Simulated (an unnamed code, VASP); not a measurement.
# Timings for Ge3Si5: r²SCAN

The system is a periodic cell of composition Ge3Si5. A relaxation of the atoms and part of the cell at the r²SCAN level (32 atoms, 3×3×6 shifted k mesh) needed 12 min in the unnamed code, on 8 threads of an Arm Neoverse N1.

Starting cell: 32 atoms, space group P1, edges of 10.888, 10.888 and 5.595 Å, angles of 90°, 20.73 Å³ per atom. Relaxation of the atoms and part of the cell, computed with the unnamed code. Settings: plane waves to 500 eV with PAW; a 3×3×6 shifted k mesh; no spin polarisation. r²SCAN took 12 min on 8 threads of an Arm Neoverse N1. Result: relaxed volume 20.67 Å³/atom, gap 0.89 eV.

Another cell: 32 atoms, space group P1, edges of 10.868, 10.868 and 5.578 Å, angles of 90°, 20.59 Å³ per atom. Single point with forces and stress, run with VASP 6.6.1. Settings: plane waves to 500 eV with PAW (Ge_d, Si); a 3×3×6 shifted k mesh; no spin polarisation; PBEsol with 1 MPI rank on an Intel Xeon (Emerald Rapids). Result: gap 0.57 eV, pressure 1.6 GPa, largest force 0.016 eV/Å.

The r²SCAN run was launched with `dft run input.yaml --threads 8 --pin off --max-ram 12288MiB --backend cpu --events-out ev --progress --plain --runs-dir out`.

Times are wall-clock times, each measured once on a host shared with other jobs, which makes it rough. The times of the unnamed code are those of a development build of December 2026. Gaps are read on the k mesh, which can miss the band edges. Results belong to these settings; their convergence is not shown here.
